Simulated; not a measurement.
# How long does r²SCAN take for CrO3?

The system is a crystal of composition CrO3. A run at the r²SCAN level (16 atoms, 4×4×5 k mesh) finished in 77 s, on 1 thread of an Intel Xeon Platinum 8488C (Sapphire Rapids). Every run below took under five minutes.

Cell: 16 atoms, space group C2/c, edges of 6.870, 6.870 and 5.858 Å, angles of 105.3°, 105.3° and 84.4°, 16.07 Å³ per atom. Single points with forces, stress, populations and field gradients, computed with an electronic-structure code. Settings: a 4×4×5 k mesh; no spin polarisation. Each run used 1 thread of an Intel Xeon Platinum 8488C (Sapphire Rapids).

| Method | Basis | Gap (eV) | Pressure (GPa) | Largest force (eV/Å) | Wall time |
| --- | --- | --- | --- | --- | --- |
| PBE | PAW, 420 eV | 2.25 | −2.3 | 0.746 | 35 s |
| r²SCAN | PAW, 500 eV | 2.50 | −6.6 | 1.555 | 77 s |

No ratio is drawn from the two times, since the runs differ in settings. The forces show that the atoms are well away from equilibrium.

The r²SCAN run was launched with `dft run input.yaml --threads 1 --pin off --max-ram 2560MiB --backend cpu --events-out ev --progress --plain --runs-dir out`.

Each time is the wall time of a single run on a host shared with other jobs, which makes it rough. The program was a development build of December 2026, and later builds may differ in speed. Gaps are read on the k mesh, which can miss the band edges. Results belong to these settings; their convergence is not shown here.
